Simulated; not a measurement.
# CHFSSn: results and run times by method

CHFSSn (SMILES F[C]1=[SnH][S]1) has 5 atoms, and is taken here as neutral and with spin multiplicity 1. A run at the r²SCAN-D4/def2-SVP level (77 basis functions) finished in 2.5 s, on 1 thread of an Arm Neoverse V1.

Neighbour distances include: Sn–S 2.63 Å, Sn–C 2.23 Å, C–S 1.65 Å, C–F 1.32 Å. Single points, computed with an electronic-structure code. Each run used 1 thread of an Arm Neoverse V1.
- r²SCAN-D4 (def2-SVP, 77 functions; no search from other starts; core potential): 2.5 s; energy −750.74678 hartree
- HF (STO-3G, 47 functions): 0.73 s; energy −6492.41812 hartree

No cost ratio is given, since the runs differ in settings.

The r²SCAN-D4/def2-SVP run was launched with `dft run input.yaml --threads 1 --pin off --max-ram 2610MiB --events-out events.jsonl --progress --plain --runs-dir runs`.

Times are wall-clock times, each measured once on a shared host, where other jobs can slow it. The program was a development build of December 2026, and later builds may differ in speed. Unless noted, its times include a search for a lower state from other starts. The results hold for the settings shown, and need not be converged.
